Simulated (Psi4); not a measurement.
# The cost of calculations on CH4P2

CH4P2 has 7 atoms, and is taken here with a charge of +1 and with spin multiplicity 2. A run at the M06-2X/def2-SVP level (70 basis functions) needed 11 s in Psi4, on 1 thread of an Intel Xeon Platinum 8488C (Sapphire Rapids).

Neighbour distances: P–P 2.21 Å, C–P 1.67 Å, P–H 1.39 Å, C–H 1.08 Å. Single points with forces, computed with Psi4 1.11. Settings: aug-cc-pVDZ (113 functions); unrestricted. Each run used 1 thread of an Intel Xeon 6975P-C (Granite Rapids).

| Method | Energy (hartree) | Wall time |
| --- | --- | --- |
| PBE | −722.45939 | 81 s |
| TPSS | −722.89178 | 2.8 min |

At the same numerical settings on the same kind of machine, TPSS took about 2.1 times as long as PBE.

Another geometry was used too. Neighbour distances: P–P 2.24 Å, C–P 1.66 Å, P–H 1.42 to 1.43 Å, C–H 1.09 to 1.10 Å. Single point, computed with Psi4 1.11. Settings: def2-SVP (70 functions); unrestricted; density fitting. M06-2X took 11 s on 1 thread of an Intel Xeon Platinum 8488C (Sapphire Rapids). Result: energy −722.53601 hartree.

The M06-2X/def2-SVP run was launched with `psi4 calc.in calc.out -n 1`.

Times are wall-clock times, each measured once on a shared host, where other jobs can slow it. The results hold for the settings shown, and need not be converged.
